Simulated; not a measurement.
# The cost of calculations on K2PdCl6

The system is a crystal of composition K2PdCl6. A run at the r²SCAN level (9 atoms, 5×5×5 k mesh) took 75 s, on 1 thread of an Intel Xeon Platinum 8488C (Sapphire Rapids), building on an earlier run.

Starting cell: 9 atoms, space group Fm-3m, edges of 6.887 Å, angles of 60°, 25.66 Å³ per atom. Relaxation of cell and atoms, computed with an electronic-structure code. Settings: plane waves to 420 eV with PAW; a 6×6×6 k mesh; no spin polarisation. PBE took 54 s on 1 thread of an Intel Xeon Platinum 8375C (Ice Lake). Result: relaxed volume 27.44 Å³/atom, gap 1.17 eV.

Another cell: 9 atoms, space group Fm-3m, edges of 6.844 Å, angles of 60°, 25.18 Å³ per atom. Single point with forces, stress, bands on a path, DOS, Bader charges, populations and fields on a grid, run with an electronic-structure code. Settings: plane waves to 500 eV with PAW; a 5×5×5 k mesh; no spin polarisation; started from an earlier run. r²SCAN took 75 s on 1 thread of an Intel Xeon Platinum 8488C (Sapphire Rapids). Result: gap 1.95 eV, pressure 5.1 GPa, largest force 1.679 eV/Å.

The forces show that the atoms are well away from equilibrium.

The r²SCAN run was launched with `dft run input.yaml --threads 1 --pin off --max-ram 2560MiB --backend cpu --events-out ev --progress --plain --runs-dir out`.

Times are wall-clock times, each measured once on a host shared with other jobs, which makes it rough. The times of the program are those of a development build of December 2026. Gaps are read on the k mesh, which can miss the band edges. Results belong to these settings; their convergence is not shown here.
